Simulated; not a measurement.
# The cost of calculations on Y31NbN32

The system is a supercell of composition Y31NbN32 with a charge of +1 per cell. A run at the HSE06 level (64 atoms, 1×1×1 shifted k mesh) finished in 59 s, on one NVIDIA GB300 GPU and 8 threads of an Arm Neoverse V2. Every run below took under five minutes.

Cell: 64 atoms, edges of 9.713 Å, angles of 90°, 14.32 Å³ per atom. Single points with forces, populations and analysis of states, computed with an electronic-structure code. Settings: a 1×1×1 shifted k mesh; spin-polarised; symmetry off. Each run used one NVIDIA GB300 GPU and 8 threads of an Arm Neoverse V2.

| Method | Basis | Gap (eV) | Largest force (eV/Å) | Net moment (μB) | Wall time |
| --- | --- | --- | --- | --- | --- |
| r²SCAN | PAW, 500 eV | 0.07 | 0.057 | 0.95 | 10 s |
| HSE06 | PAW, 420 eV | 0.35 | 0.256 | 1.00 | 59 s |

No cost ratio is given, since the runs differ in settings. At one k point in this cell, the results of HSE06 may be off.

The HSE06 run was launched with `dft run in.yaml --threads 8 --pin off --max-ram 118750MiB --runs-dir r --events-out ev --progress --plain --backend cuda --devices 0,`.

Times are wall-clock times, each measured once on a shared host, where other jobs can slow it. Other jobs may have used the GPU too. The program was a development build of December 2026, and later builds may differ in speed. With spin, its times can include a search for a lower state. Gaps lie between the cell's highest filled and lowest empty level on the k mesh. Some runs may not have reached the lowest state. The results hold for the settings shown, and need not be converged.
